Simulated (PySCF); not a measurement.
# C6H7NO at 4 levels of theory: results, times and hardware

C6H7NO (SMILES ONc1ccccc1) has 15 atoms, and is taken here as neutral and with spin multiplicity 1. An NMR calculation at the PBE0/pcSseg-2 level (386 basis functions) finished in 42 s in PySCF, on 2 threads of an Intel Xeon 6975P-C (Granite Rapids). Every run below took under a minute.

Neighbour distances include: N–O 1.40 Å, C–N 1.40 Å, C–C 1.38 to 1.39 Å, O–H 0.96 Å. NMR calculations, computed with PySCF 2.14.0 (with in-house routines). Settings: pcSseg-2 (386 functions); density fitting. Each run used 2 threads of an Intel Xeon 6975P-C (Granite Rapids).

| Method | Mean C shielding (ppm) | Mean H shielding (ppm) | HOMO–LUMO gap (eV) | Wall time | Notes |
| --- | --- | --- | --- | --- | --- |
| KT3 | 60.1 | 25.12 | 4.12 | 43 s |  |
| B97-2 | 53.6 | 24.96 | 5.70 | 36 s |  |
| PBE0 | 51.5 | 24.79 | 5.97 | 42 s | also field gradients |
| ωB97X-D | 49.8 | 24.87 | 9.45 | 49 s |  |

At the same numerical settings on the same kind of machine, ωB97X-D took about 1.1 times as long as KT3. No ratio to KT3 is drawn for PBE0, since the runs differ in settings.

Times are wall-clock times, each measured once on a host shared with other jobs, which makes it rough. The results hold for the settings shown, and need not be converged.
